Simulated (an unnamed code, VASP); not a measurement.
# How long does r²SCAN take for Rb2CdI4?

The system is a crystal of composition Rb2CdI4. A relaxation of cell and atoms at the r²SCAN+rVV10 level (7 atoms, 6×6×4 k mesh) took 3.1 min in the unnamed code, on 4 threads of an Arm Neoverse V2.

Starting cell: 7 atoms, space group C2/m, edges of 7.352, 7.352 and 9.682 Å, angles of 106.8°, 106.8° and 36.7°, 42.56 Å³ per atom. Relaxation of cell and atoms, run with the unnamed code. Settings: plane waves to 500 eV with PAW; a 6×6×4 k mesh; no spin polarisation. r²SCAN+rVV10 took 3.1 min on 4 threads of an Arm Neoverse V2. Result: relaxed volume 42.91 Å³/atom, gap 2.38 eV.

The cell is the same as at the start above. Single point with forces and stress, run with VASP 6.6.1. Settings: plane waves to 500 eV with PAW (Cd, I, Rb_sv); a 4×4×4 k mesh; no spin polarisation; PBEsol. Result: gap 1.92 eV, pressure 0.1 GPa, largest force 0.014 eV/Å.

The r²SCAN+rVV10 run was launched with `dft run input.yaml --threads 4 --pin off --max-ram 4608MiB --backend cpu --events-out ev --progress --plain --runs-dir out`.

Each time is the wall time of a single run on a shared host, where other jobs can slow it. The unnamed code was a development build of December 2026, and later builds may differ in speed. Gaps are read on the k mesh, which can miss the band edges. The results hold for the settings shown, and need not be converged.
